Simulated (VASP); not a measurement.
# Timings for BaAl15O24: PBE and r²SCAN

The system is a supercell of composition BaAl15O24 with a charge of −1 per cell. A run at the r²SCAN level (40 atoms, 3×3×3 k mesh) needed 7.6 min in VASP, on one NVIDIA H100 GPU and 4 MPI ranks on an AMD EPYC 7R13 (Zen 3).

Cell: 40 atoms, edges of 6.953, 8.667 and 8.588 Å, angles of 47.5°, 66.8° and 65.6°, 8.57 Å³ per atom. Single points with forces and stress, computed with VASP 6.6.1. Settings: a 3×3×3 k mesh; no spin polarisation.

| Method | Basis | Largest force (eV/Å) | Wall time | Hardware | Notes |
| --- | --- | --- | --- | --- | --- |
| PBE | PAW (Al, Ba_sv, O), 520 eV | 0.497 | 16 min | 1 MPI rank, Intel Xeon 6975P-C (Granite Rapids) |  |
| r²SCAN | PAW (Al, Ba_sv, O), 580 eV | 0.590 | 7.6 min | 1 × NVIDIA H100 + 4 MPI ranks, AMD EPYC 7R13 (Zen 3) | also field gradients |

No cost ratio is given, since the runs differ in hardware and settings. The time of r²SCAN includes a first step with PBE, which took 3.7 min. A busy host probably lengthened the run of r²SCAN.

Each step of the r²SCAN run was launched with `mpirun -np 4 vasp_std > vasp.out`.

Each time is the wall time of a single run on a shared host, where other jobs can slow it. Other jobs may have used the GPU too. Results belong to these settings; their convergence is not shown here.
